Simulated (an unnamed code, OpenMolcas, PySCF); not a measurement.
CBrO at 9 levels of theory: results, times and hardware

CBrO (SMILES [O+]#CBr) has 3 atoms, and is taken here with a charge of +1 and with spin multiplicity 3, which need not be its ground state. A run at the PBE0/def2-TZVP level (110 basis functions) finished in OpenMolcas, on 1 thread of an Intel Xeon Platinum 8488C (Sapphire Rapids).

Neighbour distances: C–Br 1.71 Å, C–O 1.12 Å. Single points, run with PySCF 2.14.0. Settings: STO-6G (28 functions); unrestricted. Each one ran with 1 thread of an Arm Neoverse V2.

Method  Energy (hartree)  Correlation energy (hartree)  Wall time  Notes
PBE     −2672.85403       –                             5.7 s
SVWN5   −2668.67315       –                             3.6 s
r²SCAN  −2673.45982       –                             22 s
B3LYP   −2673.37386       –                             7.2 s
PBE0    −2673.05531       –                             7.2 s
B2PLYP  −2672.87646       –                             9.9 s      11 frozen orbitals
MP2     −2671.55114       −0.14058                      1.2 s      11 frozen orbitals

On like hardware and at like settings, r²SCAN took about 3.8 times as long as PBE, PBE0 about 1.3 times and B2PLYP about 1.7 times. No ratio to PBE is drawn for MP2, because of a very short run.

The geometry is the same as above. Single points, computed with the unnamed code. Settings: STO-3G (28 functions); unrestricted. Hardware for each run: 1 thread of an Arm Neoverse V1.

Method   Energy (hartree)  Correlation energy (hartree)  Notes
SVWN5    −2652.62849       –
HF       −2655.40582       –
B3LYP    −2657.25319       –
MP2      −2655.50807       −0.10225                      11 frozen orbitals
full CI  −2655.54788       –                             11 frozen orbitals

No ratio to SVWN5 is drawn for B3LYP, MP2 or full CI, because of searches for a lower state.

The geometry is the same as above. Single points, run with OpenMolcas 26.06. Settings: def2-TZVP (110 functions); unrestricted. Each run used 1 thread of an Intel Xeon Platinum 8488C (Sapphire Rapids).

Method  Energy (hartree)
PBE     −2686.45074
r²SCAN  −2686.87754
HF      −2684.64371
PBE0    −2686.52636

The PBE0/def2-TZVP run was launched with:
    pymolcas mol.input > mol.log

Each time is the wall time of a single run on a host shared with other jobs, which makes it rough. The unnamed code was a development build of December 2026. Results belong to these settings; their convergence is not shown here.
